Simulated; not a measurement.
# PdSb at 2 levels of theory: results, times and hardware

The system is a crystal of composition PdSb. A run at the r²SCAN level (2 atoms, 14×14×14 k mesh) took 25 s, on 1 thread of an Intel Xeon at 2.5 GHz (Skylake/Cascade Lake). Every run below took under a minute.

Cell: 2 atoms, space group Pm-3m, edges of 3.413 Å, angles of 90°, 19.88 Å³ per atom. Single points with forces and stress, computed with an electronic-structure code. Settings: a 14×14×14 k mesh; no spin polarisation. Hardware for each run: 1 thread of an Intel Xeon at 2.5 GHz (Skylake/Cascade Lake).
- PBE (plane waves to 420 eV with PAW; also bands on a path, DOS, Bader charges, populations and fields on a grid): 40 s; no gap, pressure 0.0 GPa
- r²SCAN (plane waves to 500 eV with PAW): 25 s; no gap, pressure −2.1 GPa

No ratio is drawn from the two times, since the runs differ in settings.

Starting cell: 2 atoms, space group Pm-3m, edges of 3.066 Å, angles of 90°, 14.41 Å³ per atom. Relaxation of cell and atoms, computed with an electronic-structure code. Settings: plane waves to 500 eV with PAW; a 6×6×6 k mesh; no spin polarisation. r²SCAN took 15 s on 1 thread of an Arm Neoverse V1. Result: relaxed volume 19.46 Å³/atom, no gap.

The r²SCAN (single point) run was launched with `dft run input.yaml --threads 1 --pin off --max-ram 2560MiB --backend cpu --events-out ev --progress --plain --runs-dir out`.

Times are wall-clock times, each measured once on a host shared with other jobs, which makes it rough. The times of the program are those of a development build of December 2026. Results belong to these settings; their convergence is not shown here.
